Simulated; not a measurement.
# What r²SCAN and CCSD(T) cost for C2H6CuIn

C2H6CuIn has 10 atoms, and is taken here as neutral and with spin multiplicity 1. A run at the CCSD(T)/def2-SVP level (115 basis functions) needed 36 s, on 2 threads of an Arm Neoverse V2.

Neighbour distances include: Cu–In 2.52 Å, Cu–C 1.94 Å, C–C 1.52 Å, Cu–H 1.61 Å. Single points, computed with an electronic-structure code. Settings: core potential. Each one ran with 2 threads of an Arm Neoverse V2.
- PBE0 (def2-TZVPD, 232 functions; also forces): 13 s; energy −1910.16919 hartree, HOMO–LUMO gap 3.74 eV, dipole 2.48 D
- MP2 (def2-TZVPP, 260 functions; 11 frozen orbitals): 14 s; energy −1908.92724 hartree, correlation energy −1.56446 hartree
- CCSD(T) (def2-SVP, 115 functions; 11 frozen orbitals): 36 s; energy −1907.88089 hartree, correlation energy −0.83720 hartree

No ratio to PBE0/def2-TZVPD is drawn for MP2/def2-TZVPP or CCSD(T)/def2-SVP, since the runs differ in settings.

Another geometry was used too. Neighbour distances include: Cu–In 2.66 Å, Cu–C 2.00 Å, C–C 1.54 Å, Cu–H 1.48 Å. Single point, computed with an electronic-structure code. Settings: def2-SVP (115 functions); no search from other starts; core potential. r²SCAN-D4 took 2.6 s on 2 threads of an Arm Neoverse V2. Result: energy −1910.18319 hartree.

The CCSD(T)/def2-SVP run was launched with `dft run input.yaml --threads 2 --pin off --max-ram 4350MiB --events-out events.jsonl --progress --plain --runs-dir runs`.

Times are wall-clock times, each measured once on a shared host, where other jobs can slow it. The program was a development build of December 2026, and later builds may differ in speed. Unless noted, its times include a search for a lower state from other starts. The results hold for the settings shown, and need not be converged.
